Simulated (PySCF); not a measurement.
# C8H15O2 at 2 levels of theory: results, times and hardware

C8H15O2 (SMILES CC(C)=CCCC(C)([O-])O) has 25 atoms, and is taken here with a charge of −1 and with spin multiplicity 1. An NMR calculation at the PBE0/pcSseg-1 level (245 basis functions) finished in 51 s in PySCF, on 1 thread of an Arm Neoverse V1. Every run below took under a minute.

Neighbour distances: C–O 1.31 to 1.49 Å, C–C 1.34 to 1.56 Å, O–H 0.96 Å, C–H 1.10 to 1.11 Å. NMR calculation, run with PySCF 2.14.0 (with in-house routines). Settings: pcSseg-1 (245 functions); density fitting. PBE0 took 51 s on 1 thread of an Arm Neoverse V1. Result: mean C shielding 117.1 ppm, mean H shielding 29.53 ppm, HOMO–LUMO gap 4.85 eV.

The geometry is the same as above. Single point, computed with PySCF 2.14.0 (with in-house routines). Settings: ma-def2-SVP (255 functions); density fitting. ωB97X-D3(BJ) took 29 s on 1 thread of an Arm Neoverse V1. Result: energy −464.23183 hartree, HOMO–LUMO gap 7.42 eV.

Each time is the wall time of a single run on a host shared with other jobs, which makes it rough. Results belong to these settings; their convergence is not shown here.
